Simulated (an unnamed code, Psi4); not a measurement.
# How long does B3LYP take for CH3BFO?

CH3BFO has 7 atoms, and is taken here as neutral and with spin multiplicity 2. A run at the B3LYP-D3(BJ)/def2-TZVP level (142 basis functions) took 13 s in Psi4, on 1 thread of an Intel Xeon Platinum 8375C (Ice Lake).

Neighbour distances: C–O 1.41 Å, B–F 1.32 Å, B–O 1.33 Å, C–H 1.10 Å. Single points, run with the unnamed code. Settings: def2-SVP (71 functions); unrestricted. Each run used 1 thread of an Arm Neoverse V1.
- PBE: energy −239.39443 hartree
- HF: energy −238.45319 hartree

Another geometry was used too. Neighbour distances: C–O 1.41 Å, B–F 1.34 Å, B–O 1.36 Å, C–H 1.09 to 1.10 Å. Single point, run with Psi4 1.11. Settings: def2-TZVP (142 functions); unrestricted; density fitting. B3LYP-D3(BJ) took 13 s on 1 thread of an Intel Xeon Platinum 8375C (Ice Lake). Result: energy −239.96148 hartree, dipole 2.42 D.

The B3LYP-D3(BJ)/def2-TZVP run was launched with `psi4 ch3bfo.dat ch3bfo.out -n 1`.

Each time is the wall time of a single run on a host shared with other jobs, which makes it rough. The unnamed code was a development build of December 2026. The results hold for the settings shown, and need not be converged.
